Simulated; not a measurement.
# CH3NSSi: results and run times by method

CH3NSSi has 7 atoms, and is taken here as neutral and with spin multiplicity 1. A run at the CCSD(T)/def2-TZVPP level (188 basis functions) needed 27 s, on 2 threads of an Intel Xeon Platinum 8488C (Sapphire Rapids). Every run below took under a minute.

Neighbour distances include: C–S 1.61 Å, Si–N 1.73 Å, Si–C 1.85 Å, C–N 1.35 Å. Single points, computed with an electronic-structure code. Settings: def2-TZVPP (188 functions). Each run used 2 threads of an Intel Xeon Platinum 8488C (Sapphire Rapids).
- PBE-D4: 1.4 s; energy −781.94334 hartree
- r²SCAN-D4: 2.6 s; energy −782.26297 hartree
- B3LYP-D4: 1.8 s; energy −782.41463 hartree
- PBE0-D4: 2.1 s; energy −781.99979 hartree, HOMO–LUMO gap 4.81 eV
- ωB97M-V: 5.5 s; energy −782.28854 hartree
- CCSD(T) (12 frozen orbitals): 27 s; energy −781.24962 hartree, correlation energy −0.71077 hartree

On like hardware and at like settings, r²SCAN-D4 took about 1.8 times as long as PBE-D4, ωB97M-V about 3.8 times and CCSD(T) about 19 times.

The CCSD(T) run was launched with `dft run in.yaml --threads 2 --pin off --events-out ev --progress --plain --max-ram 4352MiB`.

Times are wall-clock times, each measured once on a host shared with other jobs, which makes it rough. The program was a development build of December 2026, and later builds may differ in speed. Unless noted, its times include a search for a lower state from other starts. Results belong to these settings; their convergence is not shown here.
